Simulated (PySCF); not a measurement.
# What HF and CCSD(T) cost for C2H6O2S

C2H6O2S (SMILES CC[SH](=O)=O) has 11 atoms, and is taken here as neutral and with spin multiplicity 1. A run at the CCSD(T)/6-31G** level (104 basis functions) needed 2.0 min in PySCF, on 1 thread of an Intel Xeon at 2.5 GHz (Skylake/Cascade Lake).

Neighbour distances include: S–O 1.43 Å, C–S 1.81 Å, C–C 1.51 Å, S–H 1.41 Å. Single points, computed with PySCF 2.14.0. Each run used 1 thread of an Intel Xeon at 2.5 GHz (Skylake/Cascade Lake).

| Method | Basis | Energy (hartree) | Correlation energy (hartree) | HOMO–LUMO gap (eV) | Dipole (D) | Wall time | Notes |
| --- | --- | --- | --- | --- | --- | --- | --- |
| HF | def2-SVP (104 functions) | −626.07272 | – | 15.90 | 5.23 | 29 s | also forces |
| B3LYP | 6-31G* (91 functions) | −628.37811 | – | 9.07 | 4.43 | 75 s | Cartesian functions; also forces |
| PBE0 | def2-SVP (104 functions) | −627.68519 | – | 8.96 | 4.44 | 1.8 min | also forces |
| CCSD(T) | 6-31G** (104 functions) | −627.22805 | −0.85029 | – | – | 2.0 min | 9 frozen orbitals |

At the same numerical settings on the same kind of machine, PBE0/def2-SVP took about 3.6 times as long as HF/def2-SVP. No ratio to HF/def2-SVP is drawn for B3LYP/6-31G* or CCSD(T)/6-31G**, since the runs differ in settings.

The CCSD(T)/6-31G** run was launched with `OMP_NUM_THREADS=1 python input.py`.

Each time is the wall time of a single run on a host shared with other jobs, which makes it rough. The results hold for the settings shown, and need not be converged.
